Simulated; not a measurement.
# The cost of calculations on Sn2Si8H18

Sn2Si8H18 has 28 atoms, and is taken here with a charge of −1 and with spin multiplicity 2. A run at the PBE0-D4/def2-SVP level (286 basis functions) needed 62 s, on 4 threads of an Arm Neoverse V2.

Neighbour distances include: Sn–Sn 2.78 Å, Sn–Si 2.57 to 2.58 Å, Si–Si 2.35 Å, Sn–H 1.72 Å. Single points, computed with an electronic-structure code. Settings: def2-SVP (286 functions); unrestricted; no search from other starts; core potential. Each run used 4 threads of an Arm Neoverse V2.

| Method | Energy (hartree) | Wall time | Notes |
| --- | --- | --- | --- |
| PBE-D4 | −2753.49454 | 20 s | started from an earlier run |
| PBE0-D4 | −2753.76115 | 62 s |  |

No cost ratio is given, since the runs differ in settings. The highest filled level lies above zero in at least one run, where the extra charge is then held only by the finite basis.

The PBE0-D4 run was launched with `dft run in.yaml --threads 4 --pin off --events-out ev --progress --plain --max-ram 6963MiB`.

Each time is the wall time of a single run on a shared host, where other jobs can slow it. The times of the program are those of a development build of December 2026. Results belong to these settings; their convergence is not shown here.
